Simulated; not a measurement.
# What B97M-V and CAM-B3LYP cost for Be7

Be7 has 7 atoms, and is taken here with a charge of −2 and with spin multiplicity 1. A run at the CAM-B3LYP/aug-cc-pVDZ level (161 basis functions) needed 51 s, on 4 threads of an Arm Neoverse V1. Every run below took under a minute.

Neighbour distances: Be–Be 2.06 to 2.11 Å. Single points, run with an electronic-structure code. Settings: no search from other starts. Hardware for each run: 4 threads of an Arm Neoverse V1.
- B97M-V (aug-pcseg-2, 168 functions; also forces): 52 s; energy −103.15700 hartree
- CAM-B3LYP (aug-cc-pVDZ, 161 functions; unrestricted; scalar-relativistic): 51 s; energy −102.84470 hartree

No ratio is drawn from the two times, since the runs differ in settings. ⟨S²⟩ of the unrestricted determinant reaches 1.58, against 0.00 for a pure spin state.

The CAM-B3LYP/aug-cc-pVDZ run was launched with `dft run in.yaml --threads 4 --pin off --events-out ev --progress --plain --max-ram 3916MiB`.

Each time is the wall time of a single run on a shared host, where other jobs can slow it. The times of the program are those of a development build of December 2026. The results hold for the settings shown, and need not be converged.
